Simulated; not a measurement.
Timings for GeN2: PBE, CCSDT(Q) and more

GeN2 has 3 atoms, and is taken here with a charge of +1 and with spin multiplicity 4, which need not be its ground state. A run at the CCSDT(Q)/cc-pVDZ level (55 basis functions) took 45 s, on 1 thread of an Arm Neoverse V1. Every run below took under a minute.

Neighbour distances: Ge–N 1.72 Å. Single points, computed with an electronic-structure code. Settings: cc-pVDZ (55 functions); unrestricted. Each one ran with 1 thread of an Arm Neoverse V1.

Method    Energy (hartree)  Correlation energy (hartree)  Wall time  Notes
PBE       −2185.45133       –                             6.0 s
revPBE    −2185.70728       –                             6.0 s
r²SCAN    −2185.81572       –                             14 s
HF        −2183.72962       –                             3.2 s
B3LYP     −2185.92008       –                             4.2 s
PBE0      −2185.48973       –                             3.3 s
ωB97M-V   −2185.72655       –                             12 s
B2PLYP    −2185.36214       –                             4.4 s      16 frozen orbitals
RPA@PBE   −2184.20725       −0.56180                      8.5 s      16 frozen orbitals
CCSD(T)   −2184.06435       −0.33473                      9.0 s      16 frozen orbitals
CCSDT(Q)  −2184.07040       −0.34077                      45 s       16 frozen orbitals

No ratio to PBE is drawn for the higher levels, because of searches for a lower state. ⟨S²⟩ of the unrestricted determinant reaches 4.28, against 3.75 for a pure spin state. CCSDT(Q) lies 6.05 millihartree below CCSD(T). The T1 diagnostic reaches 0.069, so coupled cluster is less dependable here than usual.

The CCSDT(Q) run was launched with:
    dft run in.yaml --threads 1 --pin off --events-out ev --progress --plain --max-ram 2393MiB

Times are wall-clock times, each measured once on a shared host, where other jobs can slow it. The program was a development build of December 2026, and later builds may differ in speed. Unless noted, its times include a search for a lower state from other starts. Results belong to these settings; their convergence is not shown here.
